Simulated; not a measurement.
# In4SbAs3 at 2 levels of theory: results, times and hardware

The system is a periodic cell of composition In4SbAs3. A run at the HSE06 level (64 atoms, 1×1×1 shifted k mesh) needed 83 s, on one NVIDIA GB300 GPU and 8 threads of an Arm Neoverse V2. Every run below took under five minutes.

Cell: 64 atoms, edges of 12.386 Å, angles of 90°, 29.69 Å³ per atom. Single point with forces, populations and analysis of states, run with an electronic-structure code. Settings: plane waves to 420 eV with PAW; a 1×1×1 shifted k mesh; no spin polarisation; symmetry off. HSE06 took 83 s on one NVIDIA GB300 GPU and 8 threads of an Arm Neoverse V2. Result: largest force 0.028 eV/Å.

At one k point in this cell, the results of HSE06 may be off.

Starting cell: 64 atoms, space group P1, edges of 12.391 Å, angles of 90°, 29.73 Å³ per atom. Relaxation of the atoms and part of the cell, computed with an electronic-structure code. Further output: populations. Settings: plane waves to 420 eV with PAW; a 1×1×1 shifted k mesh; no spin polarisation; symmetry off. PBEsol took 12 s on one NVIDIA GB300 GPU and 8 threads of an Arm Neoverse V2. Result: relaxed volume 29.69 Å³/atom, gap 0.89 eV.

The HSE06 run was launched with `dft run in.yaml --threads 8 --pin off --max-ram 118750MiB --runs-dir r --events-out ev --progress --plain --backend cuda --devices 0,`.

Each time is the wall time of a single run on a shared host, where other jobs can slow it. Other jobs may have used the GPU too. The times of the program are those of a development build of December 2026. Gaps are read on the k mesh, which can miss the band edges. The results hold for the settings shown, and need not be converged.
